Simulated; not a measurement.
GeSi3 at 2 levels of theory: results, times and hardware

The system is a periodic cell of composition GeSi3. A run at the HSE06+SOC level (128 atoms, 1×1×1 k mesh) needed 15 min, on one NVIDIA GB200 GPU and 8 threads of an Arm Neoverse V2.

Cell: 128 atoms, space group P1, edges of 15.517 Å, angles of 60°, 20.64 Å³ per atom. Single point with forces, populations and analysis of states, run with an electronic-structure code. Settings: plane waves to 420 eV with PAW; a 1×1×1 k mesh; noncollinear spin. HSE06+SOC took 15 min on one NVIDIA GB200 GPU and 8 threads of an Arm Neoverse V2. Result: gap 1.18 eV, largest force 0.108 eV/Å.

Starting cell: 128 atoms, space group P1, edges of 15.538 Å, angles of 60°, 20.72 Å³ per atom. Relaxation of the atoms and part of the cell, run with an electronic-structure code. Further output: populations. Settings: plane waves to 420 eV with PAW; a 1×1×1 shifted k mesh; no spin polarisation. PBEsol took 4.9 s on one NVIDIA GB200 GPU and 8 threads of an Arm Neoverse V2. Result: relaxed volume 20.64 Å³/atom, gap 0.94 eV.

The HSE06+SOC run was launched with:
    dft run in.yaml --threads 8 --pin off --max-ram 118750MiB --runs-dir r --events-out ev --progress --plain --backend cuda --devices 0, --max-vram 170GiB

Each time is the wall time of a single run on a shared host, where other jobs can slow it. Other jobs may have used the GPU too. The times of the program are those of a development build of December 2026. With spin, its times can include a search for a lower state. Gaps are read on the k mesh, which can miss the band edges. Results belong to these settings; their convergence is not shown here.
